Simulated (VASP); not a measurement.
How long does G₀W₀+BSE@LDA take for CaO?

The system is a crystal of composition CaO. A run at the G₀W₀+BSE@LDA level (4 atoms, 5×5×5 k mesh) needed 74 min in VASP, with 1 MPI rank on an Intel Xeon 6975P-C (Granite Rapids).

Cell: 4 atoms, space group I4/mmm, edges of 8.834 Å, angles of 158.2°, 158.2° and 31°, 23.68 Å³ per atom. Single points, run with VASP 6.6.1. Settings: plane waves to 450 eV with PAW (Ca_sv_GW, O_GW); a 5×5×5 k mesh; no spin polarisation. Each one ran with 1 MPI rank on an Intel Xeon 6975P-C (Granite Rapids).

Method        Gap (eV)  Lowest direct exciton (eV)  Largest force (eV/Å)  Wall time  Notes
PBE           2.09      –                           0.066                 3.3 min    also forces and stress
G₀W₀+BSE@LDA  3.55      2.74                        –                     74 min     141 bands; screening to 100 eV; BSE over 3 filled and 6 empty bands; PRECFOCK = Fast in GW

No ratio is drawn from the two times, since the runs differ in settings. The 3.55 eV of G₀W₀+BSE@LDA is a quasiparticle gap; its starting point has 2.11 eV. The exciton of G₀W₀+BSE@LDA is to be compared with that run's direct quasiparticle gap of 3.56 eV. Of the 74 min for G₀W₀+BSE@LDA, the GW step itself took 63 min and the BSE step took 3.8 min.

Each step of the G₀W₀+BSE@LDA run was launched with:
    mpirun -np 1 vasp_std > vasp.out

Each time is the wall time of a single run on a shared host, where other jobs can slow it. Gaps are read on the k mesh, which can miss the band edges. Results belong to these settings; their convergence is not shown here.
